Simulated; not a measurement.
# How long does CCSD(T) take for Si2H5OBr?

Si2H5OBr (SMILES O[SiH]([SiH3])Br) has 9 atoms, and is taken here as neutral and with spin multiplicity 1. A run at the CCSD(T)/def2-SVP level (107 basis functions) took 10 s, on 2 threads of an Arm Neoverse V1. Every run below took under a minute.

Neighbour distances include: Si–Br 2.24 Å, Si–Si 2.33 Å, Si–O 1.66 Å, Si–H 1.49 Å. Single points, run with an electronic-structure code. Each run used 2 threads of an Arm Neoverse V1.

| Method | Basis | Energy (hartree) | Correlation energy (hartree) | HOMO–LUMO gap (eV) | Dipole (D) | Wall time | Notes |
| --- | --- | --- | --- | --- | --- | --- | --- |
| PBE0 | def2-TZVPD (228 functions) | −3230.89152 | – | 7.32 | 1.35 | 11 s | also forces |
| MP2 | def2-TZVPP (233 functions) | −3228.97345 | −0.76338 | – | – | 6.9 s | 20 frozen orbitals |
| CCSD(T) | def2-SVP (107 functions) | −3228.25457 | −0.67124 | – | – | 10 s | 20 frozen orbitals |

No ratio to PBE0/def2-TZVPD is drawn for MP2/def2-TZVPP or CCSD(T)/def2-SVP, since the runs differ in settings.

Another geometry was used too. Neighbour distances include: Si–Br 2.25 Å, Si–Si 2.30 Å, Si–O 1.62 Å, Si–H 1.46 Å. Single point, run with an electronic-structure code. Settings: def2-SVP (107 functions); no search from other starts. r²SCAN-D4 took 2.4 s on 2 threads of an Arm Neoverse V1. Result: energy −3230.79512 hartree.

The CCSD(T)/def2-SVP run was launched with `dft run input.yaml --threads 2 --pin off --max-ram 4350MiB --events-out events.jsonl --progress --plain --runs-dir runs`.

Times are wall-clock times, each measured once on a shared host, where other jobs can slow it. The program was a development build of December 2026, and later builds may differ in speed. Unless noted, its times include a search for a lower state from other starts. Results belong to these settings; their convergence is not shown here.
